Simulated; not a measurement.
# C4H6B2S at 2 levels of theory: results, times and hardware

C4H6B2S (SMILES BC1=CC=C(S)B1) has 13 atoms, and is taken here as neutral and with spin multiplicity 1. A run at the r²SCAN-D4/def2-SVP level (132 basis functions) needed 6.9 s, on 2 threads of an AMD EPYC (Zen 3).

Neighbour distances include: C–S 1.74 Å, C–C 1.35 to 1.45 Å, B–C 1.53 to 1.59 Å, S–H 1.33 Å. Single points, run with an electronic-structure code. Each run used 2 threads of an AMD EPYC (Zen 3).

| Method | Basis | Energy (hartree) | HOMO–LUMO gap (eV) | Wall time | Notes |
| --- | --- | --- | --- | --- | --- |
| r²SCAN-D4 | def2-SVP (132 functions) | −603.41838 | 1.47 | 6.9 s | no search from other starts |
| HF | STO-3G (45 functions) | −594.95676 | – | 1.3 s |  |

No ratio is drawn from the two times, since the runs differ in settings.

The r²SCAN-D4/def2-SVP run was launched with `dft run input.yaml --threads 2 --pin off --max-ram 5220MiB --events-out events.jsonl --progress --plain --runs-dir runs`.

Each time is the wall time of a single run on a host shared with other jobs, which makes it rough. The program was a development build of December 2026, and later builds may differ in speed. Unless noted, its times include a search for a lower state from other starts. Results belong to these settings; their convergence is not shown here.
